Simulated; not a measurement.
# CH5AlN2O at 8 levels of theory: results, times and hardware

CH5AlN2O (SMILES C=[N][Al]([NH2])[OH]) has 10 atoms, and is taken here as neutral and with spin multiplicity 1. A run at the CCSD(T)/def2-TZVPP level (236 basis functions) took 72 s, on 4 threads of an Arm Neoverse V2. Every run below took under five minutes.

Neighbour distances include: Al–O 1.69 Å, Al–N 1.75 to 1.76 Å, C–N 1.24 Å, O–H 0.95 Å. Single points, computed with an electronic-structure code. Each run used 4 threads of an Arm Neoverse V2.

| Method | Basis | Energy (hartree) | Correlation energy (hartree) | HOMO–LUMO gap (eV) | Dipole (D) | Wall time | Notes |
| --- | --- | --- | --- | --- | --- | --- | --- |
| PBE-D4 | def2-TZVPP (236 functions) | −468.08008 | – | 3.12 | 1.54 | 1.6 s | also forces |
| r²SCAN-D4 | def2-TZVPP (236 functions) | −468.33171 | – | 3.61 | 1.55 | 3.1 s | also forces |
| B3LYP-D4 | def2-TZVPP (236 functions) | −468.51865 | – | 5.14 | 1.57 | 2.7 s | also forces |
| PBE0-D4 | def2-TZVPP (236 functions) | −468.10866 | – | 5.60 | – | 1.8 s |  |
| ωB97X-V | def2-TZVPP (236 functions) | −468.36217 | – | 10.36 | – | 4.9 s |  |
| B2PLYP | def2-TZVPP (236 functions) | −468.19965 | – | – | – | 3.4 s | 9 frozen orbitals |
| MP2 | def2-QZVPP (448 functions) | −467.64438 | −0.95249 | – | – | 12 s | 9 frozen orbitals |
| CCSD(T) | def2-TZVPP (236 functions) | −467.62010 | −0.94693 | – | – | 72 s | 9 frozen orbitals |

With matching settings and hardware, r²SCAN-D4/def2-TZVPP took about 1.9 times as long as PBE-D4/def2-TZVPP, and B3LYP-D4/def2-TZVPP about 1.6 times. No ratio to PBE-D4/def2-TZVPP is drawn for the other higher levels, since the runs differ in settings.

The CCSD(T)/def2-TZVPP run was launched with `dft run in.yaml --threads 4 --pin off --events-out ev --progress --plain --max-ram 10444MiB`.

Times are wall-clock times, each measured once on a shared host, where other jobs can slow it. The program was a development build of December 2026, and later builds may differ in speed. Unless noted, its times include a search for a lower state from other starts. The results hold for the settings shown, and need not be converged.
